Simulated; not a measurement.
# How long does r²SCAN take for C3H8ClSi?

C3H8ClSi (SMILES CC[CH][SiH2]Cl) has 13 atoms, and is taken here as neutral and with spin multiplicity 2. A run at the r²SCAN-D4/def2-SVP level (118 basis functions) took 4.2 s, on 2 threads of an Arm Neoverse V2.

Neighbour distances include: Si–Cl 2.03 Å, Si–C 1.85 Å, C–C 1.48 to 1.53 Å, Si–H 1.47 Å. Single points, run with an electronic-structure code. Settings: unrestricted. Each one ran with 2 threads of an Arm Neoverse V2.
- r²SCAN-D4 (def2-SVP, 118 functions; no search from other starts): 4.2 s; energy −868.37020 hartree
- HF (STO-3G, 41 functions): 0.20 s; energy −857.08895 hartree

No cost ratio is given, since the runs differ in settings.

The r²SCAN-D4/def2-SVP run was launched with `dft run input.yaml --threads 2 --pin off --max-ram 4350MiB --events-out events.jsonl --progress --plain --runs-dir runs`.

Each time is the wall time of a single run on a shared host, where other jobs can slow it. The times of the program are those of a development build of December 2026. Unless noted, its times include a search for a lower state from other starts. The results hold for the settings shown, and need not be converged.
